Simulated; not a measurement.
C22H14 at 2 levels of theory: results, times and hardware

C22H14 has 36 atoms, and is taken here with a charge of +1 and with spin multiplicity 2. A run at the PBE0-D4/def2-SVP level (378 basis functions) took 18 s, on 8 threads of an Intel Xeon Platinum 8488C (Sapphire Rapids). Every run below took under a minute.

Neighbour distances: C–C 1.38 to 1.46 Å, C–H 1.10 Å. Single points, computed with an electronic-structure code. Settings: def2-SVP (378 functions); unrestricted; no search from other starts. Each one ran with 8 threads of an Intel Xeon Platinum 8488C (Sapphire Rapids).

Method   Energy (hartree)  Wall time  Notes
PBE-D4   −844.95909        8.5 s      started from an earlier run
PBE0-D4  −845.02140        18 s

No cost ratio is given, since the runs differ in settings.

The PBE0-D4 run was launched with:
    dft run in.yaml --threads 8 --pin off --events-out ev --progress --plain --max-ram 19148MiB

Times are wall-clock times, each measured once on a shared host, where other jobs can slow it. The program was a development build of December 2026, and later builds may differ in speed. The results hold for the settings shown, and need not be converged.
